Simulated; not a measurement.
# LiSr8Zr8O24 at 2 levels of theory: results, times and hardware

The system is a supercell of composition LiSr8Zr8O24. A run at the HSE06 level (41 atoms, 1×1×1 shifted k mesh) took 12 s, on one NVIDIA GB200 GPU and 8 threads of an Arm Neoverse V2. Every run below took under five minutes.

Cell: 41 atoms, edges of 8.260 Å, angles of 90°, 13.75 Å³ per atom. Single point with forces, populations and analysis of states, computed with an electronic-structure code. Settings: plane waves to 420 eV with PAW; a 1×1×1 shifted k mesh; spin-polarised; symmetry off. HSE06 took 12 s on one NVIDIA GB200 GPU and 8 threads of an Arm Neoverse V2. Result: gap 0.50 eV, largest force 0.150 eV/Å, net moment 1.00 μB.

At one k point in this cell, the results of HSE06 may be off.

Starting cell: 41 atoms, edges of 8.260 Å, angles of 90°, 13.75 Å³ per atom. Its atoms' positions may differ from those above. Relaxation of the atoms, run with an electronic-structure code. Further output: populations. Settings: plane waves to 420 eV with PAW; a 1×1×1 shifted k mesh; spin-polarised; symmetry off. PBEsol took 3.5 min on 7 threads of an Arm Neoverse V2. Result: gap 0.10 eV, net moment 1.00 μB.

The HSE06 run was launched with `dft run in.yaml --threads 8 --pin off --max-ram 118750MiB --runs-dir r --events-out ev --progress --plain --backend cuda --devices 0, --max-vram 170GiB`.

Each time is the wall time of a single run on a host shared with other jobs, which makes it rough. Other jobs may have used the GPU too. The program was a development build of December 2026, and later builds may differ in speed. With spin, its times can include a search for a lower state. Gaps lie between the cell's highest filled and lowest empty level on the k mesh. The 1×1×1 mesh is coarse, and a denser one would cost more. Results belong to these settings; their convergence is not shown here.
